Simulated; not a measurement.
Timings for CH3LiN: HF and r²SCAN

CH3LiN has 6 atoms, and is taken here with a charge of −1 and with spin multiplicity 1. A run at the r²SCAN-D4/def2-SVPD level (76 basis functions) took 3.6 s, on 1 thread of an Intel Xeon at 2.5 GHz (Skylake/Cascade Lake). Every run below took under ten seconds.

Neighbour distances: C–N 1.14 Å, C–H 1.07 Å, Li–H 1.48 Å. No bond of normal length joins CHN, LiH and H, which come within 2.00 Å. Single points, computed with an electronic-structure code. Each one ran with 1 thread of an Intel Xeon at 2.5 GHz (Skylake/Cascade Lake).

Method     Basis                     Energy (hartree)  Wall time  Notes
r²SCAN-D4  def2-SVPD (76 functions)  −101.95931        3.6 s      no search from other starts
HF         STO-3G (18 functions)     −100.00039        0.34 s

No ratio is drawn from the two times, since the runs differ in settings.

The r²SCAN-D4/def2-SVPD run was launched with:
    dft run input.yaml --threads 1 --pin off --max-ram 2610MiB --events-out events.jsonl --progress --plain --runs-dir runs

Times are wall-clock times, each measured once on a host shared with other jobs, which makes it rough. The program was a development build of December 2026, and later builds may differ in speed. Unless noted, its times include a search for a lower state from other starts. Results belong to these settings; their convergence is not shown here.
